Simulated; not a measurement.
# The cost of calculations on C12H8O2S

C12H8O2S has 23 atoms, and is taken here with a charge of +1 and with spin multiplicity 2. A run at the PBE0-D4/def2-SVP level (254 basis functions) finished in 26 s, on 4 threads of an Arm Neoverse V2.

Neighbour distances: S–O 1.48 Å, C–S 1.81 Å, C–C 1.39 to 1.48 Å, C–H 1.10 Å. Single points, run with an electronic-structure code. Settings: def2-SVP (254 functions); unrestricted; no search from other starts. Each one ran with 4 threads of an Arm Neoverse V2.
- PBE-D4 (started from an earlier run): 15 s; energy −1008.93349 hartree
- PBE0-D4: 26 s; energy −1008.97364 hartree

No ratio is drawn from the two times, since the runs differ in settings.

The PBE0-D4 run was launched with `dft run in.yaml --threads 4 --pin off --events-out ev --progress --plain --max-ram 6963MiB`.

Times are wall-clock times, each measured once on a host shared with other jobs, which makes it rough. The program was a development build of December 2026, and later builds may differ in speed. Results belong to these settings; their convergence is not shown here.
